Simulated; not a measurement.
# What HF and r²SCAN cost for GaAlBSiH4

GaAlBSiH4 has 8 atoms, and is taken here with a charge of +1 and with spin multiplicity 1. A run at the r²SCAN-D4/def2-SVP level (102 basis functions) needed 2.1 s, on 2 threads of an Intel Xeon Platinum 8259CL (Cascade Lake). Every run below took under ten seconds.

Neighbour distances include: Ga–Al 2.91 Å, Al–Si 2.57 Å, B–Si 1.86 Å, Al–H 1.55 to 1.65 Å. Single points, run with an electronic-structure code. Each run used 2 threads of an Intel Xeon Platinum 8259CL (Cascade Lake).
- r²SCAN-D4 (def2-SVP, 102 functions; no search from other starts): 2.1 s; energy −2483.09186 hartree, HOMO–LUMO gap 0.19 eV
- HF (STO-3G, 45 functions): 2.1 s; energy −2451.75946 hartree

No ratio is drawn from the two times, since the runs differ in settings.

The r²SCAN-D4/def2-SVP run was launched with `dft run input.yaml --threads 2 --pin off --max-ram 4350MiB --events-out events.jsonl --progress --plain --runs-dir runs`.

Times are wall-clock times, each measured once on a shared host, where other jobs can slow it. The times of the program are those of a development build of December 2026. Unless noted, its times include a search for a lower state from other starts. Results belong to these settings; their convergence is not shown here.
